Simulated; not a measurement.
# Timings for C2H9FGeSi: BLYP, CCSD(T) and more

C2H9FGeSi (SMILES C[Si](C)(F)[GeH3]) has 14 atoms, and is taken here as neutral and with spin multiplicity 1. A run at the CCSD(T)/def2-SVP level (137 basis functions) finished in 6.0 s, on 4 threads of an Intel Xeon 6975P-C (Granite Rapids). Every run below took under ten seconds.

Neighbour distances include: Ge–Si 2.39 Å, Si–F 1.61 Å, Si–C 1.86 Å, Ge–H 1.54 Å. Single points, computed with an electronic-structure code. Each one ran with 4 threads of an Intel Xeon 6975P-C (Granite Rapids).

| Method | Basis | Energy (hartree) | Correlation energy (hartree) | HOMO–LUMO gap (eV) | Dipole (D) | Wall time | Notes |
| --- | --- | --- | --- | --- | --- | --- | --- |
| BLYP-D4 | def2-TZVPP (309 functions) | −2548.15105 | – | 6.11 | – | 1.7 s |  |
| revPBE-D4 | def2-TZVPP (309 functions) | −2547.88960 | – | 6.13 | – | 1.7 s |  |
| B97M-V | def2-TZVPP (309 functions) | −2547.65527 | – | 6.61 | – | 6.0 s |  |
| r²SCAN-D4 | def2-TZVPP (309 functions) | −2548.02205 | – | 6.65 | 1.87 | 3.5 s | also forces |
| HSE06-D4 | def2-TZVPP (309 functions) | −2547.55619 | – | 7.32 | – | 3.3 s |  |
| PBE0-D4 | def2-TZVPP (309 functions) | −2547.57271 | – | 8.09 | – | 3.0 s |  |
| ωB97X-V | def2-TZVPP (309 functions) | −2547.85525 | – | 12.39 | – | 6.5 s |  |
| B2PLYP | def2-TZVPP (309 functions) | −2547.52069 | – | – | – | 4.8 s | 17 frozen orbitals |
| MP2 | def2-TZVPP (309 functions) | −2545.88734 | −0.99370 | – | – | 3.4 s | 17 frozen orbitals |
| RPA@PBE | def2-TZVPP (309 functions) | −2546.45859 | −1.64043 | – | – | 4.8 s | 17 frozen orbitals |
| CCSD(T) | def2-SVP (137 functions) | −2545.18795 | −0.88463 | – | – | 6.0 s | 17 frozen orbitals |

On like hardware and at like settings, B2PLYP/def2-TZVPP took about 2.8 times as long as BLYP-D4/def2-TZVPP, MP2/def2-TZVPP about 2.0 times and RPA@PBE/def2-TZVPP about 2.8 times. No ratio to BLYP-D4/def2-TZVPP is drawn for r²SCAN-D4/def2-TZVPP or CCSD(T)/def2-SVP, since the runs differ in settings.

The CCSD(T)/def2-SVP run was launched with `dft run in.yaml --threads 4 --pin off --events-out ev --progress --plain --max-ram 11315MiB`.

Times are wall-clock times, each measured once on a shared host, where other jobs can slow it. The program was a development build of December 2026, and later builds may differ in speed. Unless noted, its times include a search for a lower state from other starts. Results belong to these settings; their convergence is not shown here.
